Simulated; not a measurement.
# CH3ClFSc at 5 levels of theory: results, times and hardware

CH3ClFSc (SMILES [CH3][Sc]([F])[Cl]) has 7 atoms, and is taken here as neutral and with spin multiplicity 3, which need not be its ground state. A run at the CCSD(T)/cc-pVDZ level (104 basis functions) took 4.6 min, on 1 thread of an Arm Neoverse V2. Every run below took under five minutes.

Neighbour distances: Sc–Cl 2.31 Å, Sc–F 1.83 Å, Sc–C 2.16 Å, C–H 1.10 Å. Single points, run with an electronic-structure code. Settings: unrestricted. Hardware for each run: 1 thread of an Arm Neoverse V2.
- HF (cc-pVDZ, 104 functions): 31 s; energy −1358.42355 hartree
- B3LYP (6-31G*, 91 functions): 33 s; energy −1360.66204 hartree
- MP2 (cc-pVDZ, 104 functions; 12 frozen orbitals): 25 s; energy −1359.09480 hartree, correlation energy −0.67125 hartree
- CCSD (cc-pVDZ, 104 functions; 12 frozen orbitals): 3.7 min; energy −1359.14460 hartree, correlation energy −0.72105 hartree
- CCSD(T) (cc-pVDZ, 104 functions; 12 frozen orbitals): 4.6 min; energy −1359.16184 hartree, correlation energy −0.73828 hartree

No ratio to HF/cc-pVDZ is drawn for the higher levels, since the runs differ in settings. MP2/cc-pVDZ gives 91 % of the correlation energy of CCSD(T)/cc-pVDZ.

The CCSD(T)/cc-pVDZ run was launched with `dft run in.yaml --threads 1 --pin off --max-ram 2610MiB --events-out events.jsonl --progress --plain --runs-dir runs`.

Times are wall-clock times, each measured once on a shared host, where other jobs can slow it. The times of the program are those of a development build of December 2026. Unless noted, its times include a search for a lower state from other starts. The results hold for the settings shown, and need not be converged.
